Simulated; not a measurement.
# How long does r²SCAN take for Re2Al?

The system is a crystal of composition Re2Al. A relaxation of cell and atoms at the r²SCAN level (3 atoms, 22×22×22 k mesh) finished in 55 s, on 4 threads of an AMD EPYC 9R14 (Zen 4). Every run below took under five minutes.

Starting cell: 3 atoms, space group I4/mmm, edges of 5.245 Å, angles of 146.6°, 146.6° and 47.9°, 14.49 Å³ per atom. Relaxations of cell and atoms, computed with an electronic-structure code. Settings: a 22×22×22 k mesh; no spin polarisation.
- PBE (plane waves to 420 eV with PAW): 2.7 min on 1 thread of an Arm Neoverse V1; relaxed volume 14.46 Å³/atom, no gap
- r²SCAN (plane waves to 500 eV with PAW): 55 s on 4 threads of an AMD EPYC 9R14 (Zen 4); relaxed volume 14.19 Å³/atom, no gap

No cost ratio is given, since the runs differ in hardware and settings.

The r²SCAN run was launched with `dft run input.yaml --threads 4 --pin off --max-ram 8192MiB --backend cpu --events-out ev --progress --plain --runs-dir out`.

Times are wall-clock times, each measured once on a shared host, where other jobs can slow it. The times of the program are those of a development build of December 2026. The results hold for the settings shown, and need not be converged.
